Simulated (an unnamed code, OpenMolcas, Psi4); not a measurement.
CH4FOSi at 14 levels of theory: results, times and hardware

CH4FOSi (SMILES [CH2][SiH](O)F) has 8 atoms, and is taken here as neutral and with spin multiplicity 2. A run at the CCSD(T)/def2-SVP level (80 basis functions) took 50 s in the unnamed code, on 1 thread of an Arm Neoverse V1.

Neighbour distances include: Si–F 1.60 Å, Si–O 1.63 Å, Si–C 1.83 Å, Si–H 1.48 Å. Single points, computed with the unnamed code. Settings: def2-SVP (80 functions); unrestricted. Hardware for each run: 1 thread of an Arm Neoverse V1.

Method    Energy (hartree)  Correlation energy (hartree)  Wall time  Notes
PBE       −504.47150        –                             8.1 s
SVWN5     −502.14052        –                             4.2 s
r²SCAN    −504.73347        –                             19 s
HF        −503.24568        –                             2.4 s
HSE06     −504.49749        –                             12 s
PBE0      −504.51364        –                             11 s
ωB97M-V   −504.76489        –                             92 s
PBE-QIDH  −504.34239        –                             14 s       8 frozen orbitals
MP2       −503.82328        −0.57760                      2.6 s      8 frozen orbitals
RPA@PBE   −504.12421        −0.91674                      12 s       8 frozen orbitals
CCSD(T)   −503.86901        −0.62334                      50 s       8 frozen orbitals

No ratio to PBE is drawn for the higher levels, because of different settings or searches for a lower state. MP2 gives 93 % of the correlation energy of CCSD(T).

The geometry is the same as above. Single points, computed with OpenMolcas 26.06. Settings: def2-SVP (80 functions). Hardware for each run: 1 thread of an AMD EPYC 7R43 (Zen 3).

Method   Energy (hartree)  Dipole (D)  Notes
PBE      −504.47150        2.16        unrestricted; also forces
r²SCAN   −504.73348        2.24        unrestricted
HF       −503.24568        2.46        unrestricted; also forces
B3LYP    −504.87979        2.24        unrestricted; also forces
CCSD(T)  −503.86899        –           8 frozen orbitals; restricted open-shell

At the same numerical settings on the same kind of machine, B3LYP took about as long as PBE. No ratio to PBE is drawn for r²SCAN or CCSD(T), since the runs differ in settings.

The geometry is the same as above. Single points, computed with Psi4 1.11. Settings: def2-SVP (80 functions); unrestricted. Each run used 1 thread of an Intel Xeon 6975P-C (Granite Rapids).

Method        Energy (hartree)  Correlation energy (hartree)  Dipole (D)  Notes
HF            −503.24568        –                             2.46        also forces
B3LYP-D3(BJ)  −504.88848        –                             2.24        density fitting
MP2           −503.82328        −0.57760                      –           8 frozen orbitals
CCSD          −503.85741        −0.61174                      –           8 frozen orbitals

MP2 gives 94 % of the correlation energy of CCSD.

The CCSD(T) (unnamed code) run was launched with:
    dft run input.yaml --threads 1 --pin off --max-ram 3480MiB --events-out events.jsonl --progress --plain --runs-dir runs

Each time is the wall time of a single run on a host shared with other jobs, which makes it rough. The times of the unnamed code are those of a development build of December 2026. Unless noted, its times include a search for a lower state from other starts. The results hold for the settings shown, and need not be converged.
